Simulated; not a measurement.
# C3H4F2O3 at 3 levels of theory: results, times and hardware

C3H4F2O3 (SMILES O=C(OCF)OCF) has 12 atoms, and is taken here as neutral and with spin multiplicity 1. A run at the CCSD(T)/def2-SVP level (132 basis functions) finished in 28 s, on 4 threads of an Arm Neoverse V1. Every run below took under a minute.

Neighbour distances: C–F 1.36 Å, C–O 1.20 to 1.41 Å, C–H 1.10 Å. Single points, computed with an electronic-structure code. Hardware for each run: 4 threads of an Arm Neoverse V1.
- MP2 (def2-TZVPP, 304 functions; 8 frozen orbitals): 6.6 s; energy −541.31438 hartree, correlation energy −1.66949 hartree
- CCSD(T) (def2-SVP, 132 functions; 8 frozen orbitals): 28 s; energy −540.35761 hartree, correlation energy −1.37047 hartree

No cost ratio is given, since the runs differ in settings.

Another geometry was used too. Neighbour distances: C–F 1.36 Å, C–O 1.19 to 1.39 Å, C–H 1.09 to 1.10 Å. Single point, run with an electronic-structure code. Settings: def2-SVP (132 functions); no search from other starts. r²SCAN-D4 took 1.6 s on 4 threads of an Arm Neoverse V1. Result: energy −541.41726 hartree.

The CCSD(T)/def2-SVP run was launched with `dft run input.yaml --threads 4 --pin off --max-ram 7830MiB --events-out events.jsonl --progress --plain --runs-dir runs`.

Each time is the wall time of a single run on a shared host, where other jobs can slow it. The program was a development build of December 2026, and later builds may differ in speed. Unless noted, its times include a search for a lower state from other starts. The results hold for the settings shown, and need not be converged.
